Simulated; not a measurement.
# W24HS48 at 3 levels of theory: results, times and hardware

The system is a supercell of composition W24HS48 with a charge of +1 per cell. A run at the HSE06 level (73 atoms, 1×1×1 shifted k mesh) took 39 s, on one NVIDIA H100 GPU and 4 threads of an AMD EPYC 7R13 (Zen 3), building on an earlier run.

Cell: 73 atoms, edges of 10.833, 10.833 and 12.165 Å, angles of 90°, 90° and 120°, 16.93 Å³ per atom. Single points with forces, computed with an electronic-structure code. Settings: no spin polarisation. Hardware for each run: one NVIDIA H100 GPU and 4 threads of an AMD EPYC 7R13 (Zen 3).

| Method | Basis | k mesh | Gap (eV) | Largest force (eV/Å) | Wall time | Notes |
| --- | --- | --- | --- | --- | --- | --- |
| PBE | PAW (an earlier set), 420 eV | 2×2×2 shifted | 1.22 | 0.051 | 9.2 s | started from an earlier run; also populations and analysis of states |
| r²SCAN | PAW (an earlier set), 500 eV | 2×2×2 shifted | 1.35 | 0.324 | 8.4 s |  |
| HSE06 | PAW (an earlier set), 420 eV | 1×1×1 shifted | 2.36 | 0.517 | 39 s | started from an earlier run; also populations and analysis of states |

No ratio to PBE is drawn for r²SCAN or HSE06, since the runs differ in settings.

Each time is the wall time of a single run on a shared host, where other jobs can slow it. Other jobs may have used the GPU too. The times of the program are those of a development build of December 2026. Gaps lie between the cell's highest filled and lowest empty level on the k mesh. Results belong to these settings; their convergence is not shown here.
